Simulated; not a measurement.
# What r²SCAN and CCSD(T) cost for C5H9N

C5H9N (SMILES CC1CCC1=N) has 15 atoms, and is taken here as neutral and with spin multiplicity 1. A run at the CCSD(T)/def2-SVP level (129 basis functions) took 50 s, on 2 threads of an Intel Xeon at 2.5 GHz (Skylake/Cascade Lake). Every run below took under a minute.

Neighbour distances: C–N 1.27 Å, C–C 1.52 to 1.56 Å, N–H 1.03 Å, C–H 1.10 to 1.11 Å. Single points, computed with an electronic-structure code. Each one ran with 2 threads of an Intel Xeon at 2.5 GHz (Skylake/Cascade Lake).

| Method | Basis | Energy (hartree) | Correlation energy (hartree) | HOMO–LUMO gap (eV) | Dipole (D) | Wall time | Notes |
| --- | --- | --- | --- | --- | --- | --- | --- |
| PBE0 | def2-SVPD (192 functions) | −250.19764 | – | 7.09 | 2.60 | 15 s | also forces |
| MP2 | def2-TZVPP (312 functions) | −250.12176 | −1.04204 | – | – | 30 s | 6 frozen orbitals |
| CCSD(T) | def2-SVP (129 functions) | −249.75254 | −0.94850 | – | – | 50 s | 6 frozen orbitals |

No ratio to PBE0/def2-SVPD is drawn for MP2/def2-TZVPP or CCSD(T)/def2-SVP, since the runs differ in settings.

Another geometry was used too. Neighbour distances: C–N 1.25 Å, C–C 1.50 to 1.54 Å, N–H 1.02 Å, C–H 1.09 Å. Single point, run with an electronic-structure code. Settings: def2-SVP (129 functions); no search from other starts. r²SCAN-D4 took 1.9 s on 2 threads of an Intel Xeon Platinum 8375C (Ice Lake). Result: energy −250.32171 hartree, HOMO–LUMO gap 4.95 eV.

The CCSD(T)/def2-SVP run was launched with `dft run input.yaml --threads 2 --pin off --max-ram 5220MiB --events-out events.jsonl --progress --plain --runs-dir runs`.

Times are wall-clock times, each measured once on a host shared with other jobs, which makes it rough. The program was a development build of December 2026, and later builds may differ in speed. Unless noted, its times include a search for a lower state from other starts. The results hold for the settings shown, and need not be converged.
